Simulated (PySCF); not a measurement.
What HCTH407 and PBE0 cost for C6H7FO2

C6H7FO2 (SMILES FCOC1=CCC=CO1) has 16 atoms, and is taken here as neutral and with spin multiplicity 1. An NMR calculation at the PBE0/pcSseg-1 level (188 basis functions) needed 60 s in PySCF, on 1 thread of an Arm Neoverse N1.

Neighbour distances: C–F 1.35 Å, C–O 1.36 to 1.39 Å, C–C 1.32 to 1.50 Å, C–H 1.08 to 1.10 Å. NMR calculations, run with PySCF 2.14.0 (with in-house routines). Settings: pcSseg-1 (188 functions); density fitting. Each one ran with 1 thread of an Arm Neoverse N1.

Method   Mean C shielding (ppm)  Mean H shielding (ppm)  HOMO–LUMO gap (eV)  Wall time  Notes
HCTH407  82.2                    26.83                   4.06                58 s
PBE0     83.0                    26.92                   6.19                60 s       also field gradients and fields on a grid

No cost ratio is given, since the runs differ in settings.

Times are wall-clock times, each measured once on a shared host, where other jobs can slow it. The results hold for the settings shown, and need not be converged.
